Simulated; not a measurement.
What r²SCAN and HSE06 cost for MoSi32C31

The system is a supercell of composition MoSi32C31 with a charge of +1 per cell. A run at the HSE06 level (64 atoms, 1×1×1 shifted k mesh) needed 14 s, on one NVIDIA GB200 GPU and 8 threads of an Arm Neoverse V2. Every run below took under a minute.

Cell: 64 atoms, edges of 8.714 Å, angles of 90°, 10.34 Å³ per atom. Single points with forces, populations and analysis of states, run with an electronic-structure code. Settings: a 1×1×1 shifted k mesh; spin-polarised; symmetry off. Each run used one NVIDIA GB200 GPU and 8 threads of an Arm Neoverse V2.

Method  Basis        Gap (eV)  Largest force (eV/Å)  Net moment (μB)  Wall time
r²SCAN  PAW, 500 eV  0.62      0.810                 1.00             4.8 s
HSE06   PAW, 420 eV  –         0.684                 –                14 s

No cost ratio is given, since the runs differ in settings. At one k point in this cell, the results of HSE06 may be off. The forces show that the atoms are well away from equilibrium.

The HSE06 run was launched with:
    dft run in.yaml --threads 8 --pin off --max-ram 118750MiB --runs-dir r --events-out ev --progress --plain --backend cuda --devices 0, --max-vram 170GiB

Times are wall-clock times, each measured once on a shared host, where other jobs can slow it. Other jobs may have used the GPU too. The times of the program are those of a development build of December 2026. With spin, its times can include a search for a lower state. Gaps lie between the cell's highest filled and lowest empty level on the k mesh. The 1×1×1 mesh is coarse, and a denser one would cost more. The results hold for the settings shown, and need not be converged.
